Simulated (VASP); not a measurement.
# Mg11Zn5O16 at 2 levels of theory: results, times and hardware

The system is a periodic cell of composition Mg11Zn5O16. A run at the HSE06 level (64 atoms, 1×1×1 k mesh) took 14 min in VASP, with 4 MPI ranks on an AMD EPYC 7R43 (Zen 3).

Cell: 64 atoms, space group P1, edges of 8.461 Å, angles of 90°, 9.46 Å³ per atom. Single points with forces and stress, computed with VASP 6.6.1. Settings: plane waves to 520 eV with PAW (Mg, O, Zn); no spin polarisation.

| Method | k mesh | Gap (eV) | Pressure (GPa) | Largest force (eV/Å) | Wall time | Hardware | Notes |
| --- | --- | --- | --- | --- | --- | --- | --- |
| PBEsol | 1×1×1 shifted | 3.94 | 0.0 | 0.087 | 31 min | 1 MPI rank, Intel Xeon 6975P-C (Granite Rapids) | symmetry off |
| HSE06 | 1×1×1 | 4.66 | −0.6 | 0.148 | 14 min | 4 MPI ranks, AMD EPYC 7R43 (Zen 3) | PRECFOCK = Fast; also fields on a grid |

No cost ratio is given, since the runs differ in hardware and settings. The time of HSE06 includes a first step with PBE, which took 2.0 min.

Each step of the HSE06 run was launched with `mpirun -np 4 vasp_gam > vasp.out`.

Times are wall-clock times, each measured once on a host shared with other jobs, which makes it rough. Gaps are read on the k mesh, which can miss the band edges. The 1×1×1 mesh is coarse, and a denser one would cost more. The results hold for the settings shown, and need not be converged.
